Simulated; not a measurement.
# Timings for CoO2: PBE, CCSD(T) and more

CoO2 has 3 atoms, and is taken here with a charge of −1 and with spin multiplicity 3, which need not be its ground state. A run at the CCSD(T)/def2-TZVPPD level (147 basis functions) finished in 3.6 min, on 4 threads of an Arm Neoverse N1, building on an earlier run. Every run below took under five minutes.

Neighbour distances: Co–O 1.66 Å. Single points, computed with an electronic-structure code. Settings: unrestricted. Each run used 4 threads of an Arm Neoverse N1.

| Method | Basis | Energy (hartree) | Correlation energy (hartree) | Wall time | Notes |
| --- | --- | --- | --- | --- | --- |
| PBE-D4 | def2-TZVPD (128 functions) | −1532.95429 | – | 11 s | no search from other starts; started from an earlier run |
| r²SCAN-D4 | def2-TZVPD (128 functions) | −1533.22803 | – | 39 s | no search from other starts; started from an earlier run |
| HF | STO-3G (28 functions) | −1513.84325 | – | 1.1 s | no search from other starts |
| B3LYP-D4 | def2-TZVPD (128 functions) | −1533.33792 | – | 9.5 s | no search from other starts; started from an earlier run |
| LC-ωPBE | def2-TZVPD (128 functions) | −1532.98806 | – | 20 s | no search from other starts; started from an earlier run |
| PBE0-D4 | def2-TZVPD (128 functions) | −1532.88787 | – | 1.9 min | started from an earlier run |
| B2PLYP | def2-TZVPD (128 functions) | −1532.97660 | – | 73 s | 7 frozen orbitals; no search from other starts; started from an earlier run |
| MP2 | def2-TZVPD (128 functions) | −1532.11112 | −0.99599 | 13 s | 7 frozen orbitals; no search from other starts; started from an earlier run |
| RPA@PBE | def2-TZVPD (128 functions) | −1532.53972 | −1.69908 | 37 s | 7 frozen orbitals; no search from other starts; started from an earlier run |
| CCSD(T) | def2-TZVPPD (147 functions) | −1532.28923 | −1.16932 | 3.6 min | 7 frozen orbitals; no search from other starts; started from an earlier run |

No ratio to PBE-D4/def2-TZVPD is drawn for the higher levels, because of different settings or a start from an earlier run. The highest filled level lies above zero in at least one run, where the extra charge is then held only by the finite basis. ⟨S²⟩ of the unrestricted determinant reaches 4.08, against 2.00 for a pure spin state. The T1 diagnostic reaches 0.075, so coupled cluster is less dependable here than usual.

The CCSD(T)/def2-TZVPPD run was launched with `dft run in.yaml --threads 4 --pin off --events-out ev --progress --plain --max-ram 3916MiB`.

Each time is the wall time of a single run on a host shared with other jobs, which makes it rough. The program was a development build of December 2026, and later builds may differ in speed. Unless noted, its times include a search for a lower state from other starts. Results belong to these settings; their convergence is not shown here.
